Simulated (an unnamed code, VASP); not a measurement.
# BaGe2Te3: PBEsol and r²SCAN

The system is a crystal of composition BaGe2Te3. A relaxation of cell and atoms at the r²SCAN+rVV10 level (6 atoms, 6×6×6 k mesh) needed 3.1 min in the unnamed code, on 2 threads of an Intel Xeon 6975P-C (Granite Rapids).

Starting cell: 6 atoms, space group Cmmm, edges of 8.845, 8.845 and 4.337 Å, angles of 90°, 90° and 145.8°, 31.75 Å³ per atom. Relaxation of cell and atoms, computed with the unnamed code. Settings: plane waves to 500 eV with PAW; a 6×6×6 k mesh; no spin polarisation. r²SCAN+rVV10 took 3.1 min on 2 threads of an Intel Xeon 6975P-C (Granite Rapids). Result: relaxed volume 32.89 Å³/atom, no gap.

The cell is the same as at the start above. Single point with forces and stress, run with VASP 6.6.1. Settings: plane waves to 500 eV with PAW (Ba_sv, Ge_d, Te); a 4×4×4 k mesh; no spin polarisation; PBEsol. Result: no gap, pressure 0.2 GPa, largest force 0.016 eV/Å.

The r²SCAN+rVV10 run was launched with `dft run input.yaml --threads 2 --pin off --max-ram 2211MiB --backend cpu --events-out ev --progress --plain --runs-dir out`.

Each time is the wall time of a single run on a host shared with other jobs, which makes it rough. The unnamed code was a development build of December 2026, and later builds may differ in speed. Results belong to these settings; their convergence is not shown here.
